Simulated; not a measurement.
# Ga32Sb31 at 2 levels of theory: results, times and hardware

The system is a supercell of composition Ga32Sb31 with a charge of +1 per cell. A run at the HSE06 level (63 atoms, 1×1×1 shifted k mesh) took 1.9 min, on one NVIDIA H100 GPU and 4 threads of an AMD EPYC 7R13 (Zen 3). Every run below took under five minutes.

Cell: 63 atoms, edges of 12.227 Å, angles of 90°, 29.01 Å³ per atom. Single point with forces, populations and analysis of states, run with an electronic-structure code. Settings: plane waves to 420 eV with PAW; a 1×1×1 shifted k mesh; no spin polarisation; symmetry off. HSE06 took 1.9 min on one NVIDIA H100 GPU and 4 threads of an AMD EPYC 7R13 (Zen 3). Result: largest force 0.066 eV/Å.

At one k point in this cell, the results of HSE06 may be off.

Starting cell: 63 atoms, edges of 12.227 Å, angles of 90°, 29.01 Å³ per atom. Its atoms' positions may differ from those above. Relaxation of the atoms, run with an electronic-structure code. Further output: populations. Settings: plane waves to 420 eV with PAW; a 1×1×1 shifted k mesh; no spin polarisation; symmetry off. PBEsol took 19 s on one NVIDIA H100 GPU and 4 threads of an AMD EPYC 7R13 (Zen 3). Result: gap 0.77 eV.

The HSE06 run was launched with `dft run in.yaml --threads 4 --pin off --max-ram 61750MiB --runs-dir r --events-out ev --progress --plain --backend cuda --devices 0, --max-vram 37GiB`.

Each time is the wall time of a single run on a shared host, where other jobs can slow it. Other jobs may have used the GPU too. The program was a development build of December 2026, and later builds may differ in speed. Gaps lie between the cell's highest filled and lowest empty level on the k mesh. Results belong to these settings; their convergence is not shown here.
